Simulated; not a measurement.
# MgY2Si2: results and run times by method

The system is a crystal of composition MgY2Si2. A run at the r²SCAN level (10 atoms, 6×6×8 k mesh) finished in 80 s, on 2 threads of an Arm Neoverse V2. Every run below took under five minutes.

Cell: 10 atoms, space group P4/mbm, edges of 7.187, 7.187 and 4.211 Å, angles of 90°, 21.75 Å³ per atom. Single points with forces and stress, computed with an electronic-structure code. Settings: no spin polarisation.
- PBE (plane waves to 420 eV with PAW; 4×4×4 mesh): 9.3 s on 1 thread of an Arm Neoverse V2; no gap, pressure 0.0 GPa, largest force 0.093 eV/Å
- r²SCAN (plane waves to 500 eV with PAW; 6×6×8 mesh; also Bader charges and fields on a grid): 80 s on 2 threads of an Arm Neoverse V2; no gap, pressure 0.1 GPa, largest force 0.024 eV/Å

No cost ratio is given, since the runs differ in hardware and settings.

The r²SCAN run was launched with `dft run input.yaml --threads 2 --pin off --max-ram 4096MiB --backend cpu --events-out ev --progress --plain --runs-dir out`.

Times are wall-clock times, each measured once on a host shared with other jobs, which makes it rough. The program was a development build of December 2026, and later builds may differ in speed. The results hold for the settings shown, and need not be converged.
